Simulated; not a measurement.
SiN2F: results and run times by method

SiN2F (SMILES N#[N+][Si]F) has 4 atoms, and is taken here with a charge of +1 and with spin multiplicity 1. A run at the PBE0/def2-TZVPD level (157 basis functions) needed 1.9 s, on 2 threads of an Intel Xeon Platinum 8259CL (Cascade Lake).

Neighbour distances: Si–F 1.57 Å, Si–N 1.94 Å, N–N 1.09 Å. Single points, run with an electronic-structure code. Each run used 2 threads of an Intel Xeon Platinum 8259CL (Cascade Lake).

Method     Basis                    Energy (hartree)  HOMO–LUMO gap (eV)  Wall time  Notes
r²SCAN-D4  def2-SVP (60 functions)  −498.16576        3.94                0.85 s     no search from other starts
HF         STO-3G (24 functions)    −490.94016        –                   0.12 s

No cost ratio is given, since the runs differ in settings.

Another geometry was used too. Neighbour distances: Si–F 1.55 Å, Si–N 1.74 Å, N–N 1.11 Å. Single point, run with an electronic-structure code. Settings: def2-TZVPD (157 functions). PBE0 took 1.9 s on 2 threads of an Intel Xeon Platinum 8259CL (Cascade Lake). Result: energy −498.27981 hartree.

The PBE0/def2-TZVPD run was launched with:
    dft run input.yaml --threads 2 --pin off --max-ram 4350MiB --events-out events.jsonl --progress --plain --runs-dir runs

Times are wall-clock times, each measured once on a shared host, where other jobs can slow it. The program was a development build of December 2026, and later builds may differ in speed. Unless noted, its times include a search for a lower state from other starts. The results hold for the settings shown, and need not be converged.
